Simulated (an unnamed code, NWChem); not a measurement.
# The cost of calculations on BH3SO

BH3SO has 6 atoms, and is taken here as neutral and with spin multiplicity 1. A run at the CCSD(T)/def2-TZVPP level (146 basis functions) took 12 s in the unnamed code, on 2 threads of an Arm Neoverse V2.

Neighbour distances include: B–S 1.81 Å, B–O 1.35 Å, S–H 1.34 Å, O–H 0.96 Å. Single points, run with the unnamed code. Hardware for each run: 2 threads of an Arm Neoverse V2.

| Method | Basis | Energy (hartree) | Correlation energy (hartree) | HOMO–LUMO gap (eV) | Wall time | Notes |
| --- | --- | --- | --- | --- | --- | --- |
| LDA | def2-TZVPP (146 functions) | −497.98977 | – | – | 0.65 s |  |
| PBE-D4 | def2-TZVPP (146 functions) | −499.90711 | – | – | 1.1 s |  |
| B97M-V | def2-TZVPP (146 functions) | −500.08662 | – | – | 4.3 s |  |
| r²SCAN-D4 | def2-TZVPP (146 functions) | −500.11890 | – | – | 2.3 s |  |
| HF | STO-3G (22 functions) | −493.20207 | – | – | 0.10 s |  |
| B3LYP-D4 | def2-TZVPP (146 functions) | −500.23142 | – | – | 1.5 s |  |
| PBE0-D4 | def2-TZVPP (146 functions) | −499.94611 | – | 7.85 | 1.4 s |  |
| ωB97M-V | def2-TZVPP (146 functions) | −500.13922 | – | – | 4.7 s |  |
| B2PLYP | def2-TZVPP (146 functions) | −499.99898 | – | – | 2.4 s | 7 frozen orbitals |
| MP2 | def2-QZVPP (274 functions) | −499.53797 | −0.56230 | – | 7.0 s | 7 frozen orbitals |
| RPA@PBE | def2-TZVPP (146 functions) | −499.78185 | −0.85790 | – | 2.5 s | 7 frozen orbitals |
| CCSD(T) | def2-TZVPP (146 functions) | −499.53067 | −0.57113 | – | 12 s | 7 frozen orbitals |

On like hardware and at like settings, B2PLYP/def2-TZVPP took about 2.1 times as long as PBE-D4/def2-TZVPP, RPA@PBE/def2-TZVPP about 2.1 times and CCSD(T)/def2-TZVPP about 10 times. No ratio to PBE-D4/def2-TZVPP is drawn for MP2/def2-QZVPP, since the runs differ in settings.

The geometry is the same as above. Single points, run with NWChem 7.3.0.

| Method | Basis | Energy (hartree) | Correlation energy (hartree) | HOMO–LUMO gap (eV) | Dipole (D) | Hardware | Notes |
| --- | --- | --- | --- | --- | --- | --- | --- |
| OLYP | def2-SVPD (94 functions) | −499.93595 | – | 5.51 | 0.71 | 1 thread, AMD EPYC 9R45 (Zen 5) | density fitting with weigend coulomb fitting |
| r²SCAN | 6-31G (37 functions) | −499.97023 | – | – | 0.63 | 1 thread, Intel Xeon Platinum 8488C (Sapphire Rapids) |  |
| HF | 6-31G* (52 functions) | −498.87149 | – | – | 0.48 | 1 thread, Intel Xeon 6975P-C (Granite Rapids) |  |
| B3LYP | 6-31G* (55 functions) | −500.13723 | – | 7.65 | 0.55 | 1 thread, Intel Xeon Platinum 8488C (Sapphire Rapids) | Cartesian functions; also forces |
| MP2 | 6-31+G* (64 functions) | −499.25489 | −0.37838 | – | – | 1 thread, AMD EPYC 9R45 (Zen 5) | 7 frozen orbitals |

No ratio to OLYP/def2-SVPD is drawn for r²SCAN/6-31G, B3LYP/6-31G* or MP2/6-31+G*, since the runs differ in hardware or settings.

The CCSD(T)/def2-TZVPP run was launched with `dft run in.yaml --threads 2 --pin off --events-out ev --progress --plain --max-ram 4352MiB`.

Times are wall-clock times, each measured once on a shared host, where other jobs can slow it. The unnamed code was a development build of December 2026, and later builds may differ in speed. Unless noted, its times include a search for a lower state from other starts. Results belong to these settings; their convergence is not shown here.
